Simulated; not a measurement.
The cost of calculations on C2H5AlFN

C2H5AlFN (SMILES C=C(F)[NH][AlH2]) has 10 atoms, and is taken here as neutral and with spin multiplicity 1. A run at the CCSD(T)/def2-TZVPP level (236 basis functions) took 72 s, on 4 threads of an Arm Neoverse V2.

Neighbour distances include: Al–N 1.80 Å, C–F 1.34 Å, C–N 1.37 Å, C–C 1.33 Å. Single points, run with an electronic-structure code. Each one ran with 4 threads of an Arm Neoverse V2.

Method     Basis                       Energy (hartree)  Correlation energy (hartree)  HOMO–LUMO gap (eV)  Dipole (D)  Wall time  Notes
PBE-D4     def2-TZVPP (236 functions)  −475.95303        –                             3.31                1.61        1.7 s      also forces
r²SCAN-D4  def2-TZVPP (236 functions)  −476.20646        –                             3.78                1.68        3.2 s      also forces
B3LYP-D4   def2-TZVPP (236 functions)  −476.39239        –                             4.72                1.71        2.7 s      also forces
PBE0-D4    def2-TZVPP (236 functions)  −475.98489        –                             5.12                –           1.9 s
ωB97X-V    def2-TZVPP (236 functions)  −476.23568        –                             9.24                –           5.0 s
B2PLYP     def2-TZVPP (236 functions)  −476.06752        –                             –                   –           3.3 s      9 frozen orbitals
MP2        def2-QZVPP (448 functions)  −475.50033        −0.91997                      –                   –           12 s       9 frozen orbitals
CCSD(T)    def2-TZVPP (236 functions)  −475.48385        −0.92114                      –                   –           72 s       9 frozen orbitals

On like hardware and at like settings, r²SCAN-D4/def2-TZVPP took about 1.9 times as long as PBE-D4/def2-TZVPP, and B3LYP-D4/def2-TZVPP about 1.6 times. No ratio to PBE-D4/def2-TZVPP is drawn for the other higher levels, since the runs differ in settings.

The CCSD(T)/def2-TZVPP run was launched with:
    dft run in.yaml --threads 4 --pin off --events-out ev --progress --plain --max-ram 10444MiB

Each time is the wall time of a single run on a host shared with other jobs, which makes it rough. The program was a development build of December 2026, and later builds may differ in speed. Unless noted, its times include a search for a lower state from other starts. Results belong to these settings; their convergence is not shown here.
